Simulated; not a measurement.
Timings for CoAl: PBE, B2PLYP and more

CoAl (SMILES [Al][Co]) has 2 atoms, and is taken here as neutral and with spin multiplicity 3, which need not be its ground state. A geometry optimisation at the B2PLYP/def2-TZVPP level (106 basis functions) needed 61 s, on 2 threads of a virtual AMD Turin (Zen 5). Every run below took under five minutes.

Neighbour distances at the start: Co–Al 2.45 Å. Geometry optimisations, computed with an electronic-structure code. Settings: def2-TZVPP (106 functions); unrestricted. Each one ran with 2 threads of a virtual AMD Turin (Zen 5).

Method     Energy (hartree)  Dipole (D)  Wall time  Notes
PBE-D4     −1624.80331       0.44        38 s
r²SCAN-D4  −1625.11650       0.38        66 s
B3LYP-D4   −1625.22907       0.05        31 s
B2PLYP     −1624.86868       –           61 s       10 frozen orbitals

No ratio to PBE-D4 is drawn for r²SCAN-D4, B3LYP-D4 or B2PLYP, because of possibly different numbers of steps. ⟨S²⟩ of the unrestricted determinant reaches 2.20, against 2.00 for a pure spin state.

The B2PLYP run was launched with:
    dft run input.yaml --threads 2 --pin off --max-ram 5120MiB --backend cpu --events-out ev --progress --plain --runs-dir out

Times are wall-clock times, each measured once on a shared host, where other jobs can slow it. The program was a development build of December 2026, and later builds may differ in speed. Unless noted, its times include a search for a lower state from other starts. The results hold for the settings shown, and need not be converged.
